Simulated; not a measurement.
# What BLYP and CCSD(T) cost for CH5FSeSi

CH5FSeSi (SMILES C[Se][SiH2]F) has 9 atoms, and is taken here as neutral and with spin multiplicity 1. A run at the CCSD(T)/def2-TZVPP level (222 basis functions) needed 1.9 min, on 4 threads of an Arm Neoverse V1.

Neighbour distances include: Si–Se 2.26 Å, C–Se 1.96 Å, Si–F 1.60 Å, Si–H 1.48 Å. Single points, run with an electronic-structure code. Each run used 4 threads of an Arm Neoverse V1.

| Method | Basis | Energy (hartree) | Correlation energy (hartree) | HOMO–LUMO gap (eV) | Dipole (D) | Wall time | Notes |
| --- | --- | --- | --- | --- | --- | --- | --- |
| BLYP-D4 | def2-TZVPP (222 functions) | −2832.16879 | – | 4.10 | – | 1.8 s |  |
| revPBE-D4 | def2-TZVPP (222 functions) | −2831.86693 | – | 4.19 | – | 1.7 s |  |
| B97M-V | def2-TZVPP (222 functions) | −2831.60895 | – | 4.68 | – | 8.5 s |  |
| r²SCAN-D4 | def2-TZVPP (222 functions) | −2832.05498 | – | 4.70 | 2.52 | 4.2 s | also forces |
| HSE06-D4 | def2-TZVPP (222 functions) | −2831.59947 | – | 5.38 | – | 3.0 s |  |
| PBE0-D4 | def2-TZVPP (222 functions) | −2831.61010 | – | 6.15 | – | 2.7 s |  |
| ωB97X-V | def2-TZVPP (222 functions) | −2831.84563 | – | 10.50 | – | 7.0 s |  |
| B2PLYP | def2-TZVPP (222 functions) | −2831.56675 | – | – | – | 4.5 s | 16 frozen orbitals |
| MP2 | def2-QZVPP (423 functions) | −2830.39144 | −1.17315 | – | – | 18 s | 16 frozen orbitals |
| RPA@PBE | def2-TZVPP (222 functions) | −2830.41831 | −1.32121 | – | – | 4.0 s | 16 frozen orbitals |
| CCSD(T) | def2-TZVPP (222 functions) | −2830.04035 | −0.88557 | – | – | 1.9 min | 16 frozen orbitals |

At the same numerical settings on the same kind of machine, B2PLYP/def2-TZVPP took about 2.6 times as long as BLYP-D4/def2-TZVPP, RPA@PBE/def2-TZVPP about 2.3 times and CCSD(T)/def2-TZVPP about 66 times. No ratio to BLYP-D4/def2-TZVPP is drawn for r²SCAN-D4/def2-TZVPP or MP2/def2-QZVPP, since the runs differ in settings.

The CCSD(T)/def2-TZVPP run was launched with `dft run in.yaml --threads 4 --pin off --events-out ev --progress --plain --max-ram 10444MiB`.

Each time is the wall time of a single run on a shared host, where other jobs can slow it. The program was a development build of December 2026, and later builds may differ in speed. Unless noted, its times include a search for a lower state from other starts. Results belong to these settings; their convergence is not shown here.
